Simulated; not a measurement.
# Timings for Al7P8H22: PBE, PBE0 and more

Al7P8H22 has 37 atoms, and is taken here with a charge of +2 and with spin multiplicity 2. A run at the PBE0-D4/def2-TZVP level (687 basis functions) needed 25 s, on one NVIDIA H100 GPU and 2 threads of an AMD EPYC 7R13 (Zen 3). Every run below took under a minute.

Neighbour distances: Al–P 2.37 to 2.45 Å, P–H 1.43 to 1.44 Å, Al–H 1.59 to 1.62 Å. Single points, computed with an electronic-structure code. Settings: def2-TZVP (687 functions); unrestricted; no search from other starts; density fitting. Each one ran with one NVIDIA H100 GPU and 2 threads of an AMD EPYC 7R13 (Zen 3).

| Method | Energy (hartree) | Wall time | Notes |
| --- | --- | --- | --- |
| PBE-D4 | −4438.74136 | 17 s | started from an earlier run |
| LC-ωPBE | −4439.49191 | 32 s | started from an earlier run |
| PBE0-D4 | −4439.15004 | 25 s |  |

No ratio to PBE-D4 is drawn for LC-ωPBE or PBE0-D4, because of different settings or a start from an earlier run.

The PBE0-D4 run was launched with `dft run in.yaml --threads 2 --pin off --events-out ev --progress --plain --max-ram 22528MiB --backend cuda --devices 0, --max-vram 18GiB`.

Times are wall-clock times, each measured once on a shared host, where other jobs can slow it. Other jobs may have used the GPU too. The program was a development build of December 2026, and later builds may differ in speed. The results hold for the settings shown, and need not be converged.
